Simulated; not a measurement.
# SnH5OCl at 11 levels of theory: results, times and hardware

SnH5OCl has 8 atoms, and is taken here as neutral and with spin multiplicity 1. A run at the CCSD(T)/def2-TZVPP level (193 basis functions) needed 71 s, on 4 threads of an Intel Xeon at 2.5 GHz. Every run below took under five minutes.

Neighbour distances: Sn–O 2.00 Å, Sn–H 1.69 to 1.70 Å, Cl–H 1.33 Å, O–H 0.96 Å. No bond of normal length joins SnH4O and HCl, which come within 1.65 Å. The geometry need not be a minimum. Single points, run with an electronic-structure code. Settings: core potential. Hardware for each run: 4 threads of an Intel Xeon at 2.5 GHz.

| Method | Basis | Energy (hartree) | Correlation energy (hartree) | HOMO–LUMO gap (eV) | Wall time | Notes |
| --- | --- | --- | --- | --- | --- | --- |
| BLYP-D4 | def2-TZVPP (193 functions) | −752.71310 | – | – | 2.4 s |  |
| PBE-D4 | def2-TZVPP (193 functions) | −752.50484 | – | – | 2.4 s |  |
| B97M-V | def2-TZVPP (193 functions) | −752.64467 | – | – | 7.5 s |  |
| r²SCAN-D4 | def2-TZVPP (193 functions) | −752.79342 | – | – | 4.0 s |  |
| B3LYP-D4 | def2-TZVPP (193 functions) | −752.88635 | – | – | 3.5 s |  |
| PBE0-D4 | def2-TZVPP (193 functions) | −752.55378 | – | 7.24 | 3.7 s |  |
| ωB97M-V | def2-TZVPP (193 functions) | −752.66960 | – | – | 8.1 s |  |
| B2PLYP | def2-TZVPP (193 functions) | −752.38819 | – | – | 6.5 s | 10 frozen orbitals |
| MP2 | def2-QZVPP (359 functions) | −751.74036 | −1.05084 | – | 20 s | 10 frozen orbitals |
| RPA@PBE | def2-TZVPP (193 functions) | −751.86676 | −1.24566 | – | 6.0 s | 10 frozen orbitals |
| CCSD(T) | def2-TZVPP (193 functions) | −751.52416 | −0.85369 | – | 71 s | 10 frozen orbitals |

With matching settings and hardware, B2PLYP/def2-TZVPP took about 2.8 times as long as PBE-D4/def2-TZVPP, RPA@PBE/def2-TZVPP about 2.5 times and CCSD(T)/def2-TZVPP about 30 times. No ratio to PBE-D4/def2-TZVPP is drawn for MP2/def2-QZVPP, since the runs differ in settings.

The CCSD(T)/def2-TZVPP run was launched with `dft run in.yaml --threads 4 --pin off --events-out ev --progress --plain --max-ram 9574MiB`.

Each time is the wall time of a single run on a shared host, where other jobs can slow it. The times of the program are those of a development build of December 2026. Unless noted, its times include a search for a lower state from other starts. Results belong to these settings; their convergence is not shown here.
